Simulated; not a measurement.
# What BLYP and CCSD(T) cost for CH11GaGe2Si

CH11GaGe2Si (SMILES C[SiH]([GaH2])[GeH2][GeH3]) has 16 atoms, and is taken here as neutral and with spin multiplicity 1. A run at the CCSD(T)/def2-TZVPP level (371 basis functions) finished in 21 s, on one NVIDIA H100 GPU and 2 threads of an AMD EPYC 7R13 (Zen 3). Every run below took under a minute.

Neighbour distances include: Ge–Ge 2.43 Å, Ge–Si 2.39 Å, Ga–Si 2.40 Å, Si–C 1.88 Å. Single points, run with an electronic-structure code. Hardware for each run: one NVIDIA H100 GPU and 2 threads of an AMD EPYC 7R13 (Zen 3).

| Method | Basis | Energy (hartree) | Correlation energy (hartree) | HOMO–LUMO gap (eV) | Dipole (D) | Wall time | Notes |
| --- | --- | --- | --- | --- | --- | --- | --- |
| BLYP-D4 | def2-TZVPP (371 functions) | −6413.26255 | – | 3.08 | – | 6.5 s |  |
| revPBE-D4 | def2-TZVPP (371 functions) | −6412.60681 | – | 3.22 | – | 4.7 s |  |
| B97M-V | def2-TZVPP (371 functions) | −6411.89764 | – | 3.45 | – | 7.0 s |  |
| r²SCAN-D4 | def2-TZVPP (371 functions) | −6413.02720 | – | 3.55 | 1.10 | 7.0 s | also forces |
| HSE06-D4 | def2-TZVPP (371 functions) | −6412.15406 | – | 4.11 | – | 8.5 s |  |
| PBE0-D4 | def2-TZVPP (371 functions) | −6412.16474 | – | 4.85 | – | 7.0 s |  |
| r²SCAN0-D4 | def2-TZVPP (371 functions) | −6412.95898 | – | 5.09 | – | 10 s |  |
| PBE-QIDH | def2-TZVPP (371 functions) | −6411.06869 | – | – | – | 11 s | 33 frozen orbitals |
| MP2 | def2-QZVPP (724 functions) | −6409.21062 | −1.86159 | – | – | 9.0 s | 33 frozen orbitals |
| RPA@PBE | def2-TZVPP (371 functions) | −6408.89369 | −1.79152 | – | – | 6.0 s | 33 frozen orbitals |
| CCSD(T) | def2-TZVPP (371 functions) | −6408.37964 | −1.16568 | – | – | 21 s | 33 frozen orbitals |

No ratio to BLYP-D4/def2-TZVPP is drawn for the higher levels, because of different settings or a GPU on a shared host.

The CCSD(T)/def2-TZVPP run was launched with `dft run in.yaml --threads 2 --pin off --events-out ev --progress --plain --max-ram 32768MiB --backend cuda --devices 0, --max-vram 18GiB`.

Times are wall-clock times, each measured once on a shared host, where other jobs can slow it. Other jobs may have used the GPU too. The program was a development build of December 2026, and later builds may differ in speed. Unless noted, its times include a search for a lower state from other starts. Results belong to these settings; their convergence is not shown here.
